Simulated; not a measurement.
# GaB2H3O at 3 levels of theory: results, times and hardware

GaB2H3O (SMILES BB[O][Ga]) has 7 atoms, and is taken here as neutral and with spin multiplicity 3, which need not be its ground state. A run at the PBE0/def2-TZVPD level (195 basis functions) finished in 30 s, on 2 threads of an Intel Xeon Platinum 8375C (Ice Lake).

Neighbour distances: Ga–O 1.79 Å, B–O 1.34 Å, B–B 1.62 Å, B–H 1.17 to 1.18 Å. Single points, run with an electronic-structure code. Settings: unrestricted. Each run used 2 threads of an Intel Xeon Platinum 8375C (Ice Lake).

| Method | Basis | Energy (hartree) | Wall time | Notes |
| --- | --- | --- | --- | --- |
| r²SCAN-D4 | def2-SVP (89 functions) | −2051.10292 | 1.9 s | no search from other starts |
| HF | STO-3G (36 functions) | −2025.32913 | 2.8 s |  |

No ratio is drawn from the two times, since the runs differ in settings.

Another geometry was used too. Neighbour distances: Ga–O 1.83 Å, B–O 1.35 Å, B–B 1.69 Å, B–H 1.21 to 1.23 Å. Single point, computed with an electronic-structure code. Settings: def2-TZVPD (195 functions); unrestricted. PBE0 took 30 s on 2 threads of an Intel Xeon Platinum 8375C (Ice Lake). Result: energy −2051.13158 hartree.

The PBE0/def2-TZVPD run was launched with `dft run input.yaml --threads 2 --pin off --max-ram 4350MiB --events-out events.jsonl --progress --plain --runs-dir runs`.

Times are wall-clock times, each measured once on a host shared with other jobs, which makes it rough. The program was a development build of December 2026, and later builds may differ in speed. Unless noted, its times include a search for a lower state from other starts. The results hold for the settings shown, and need not be converged.
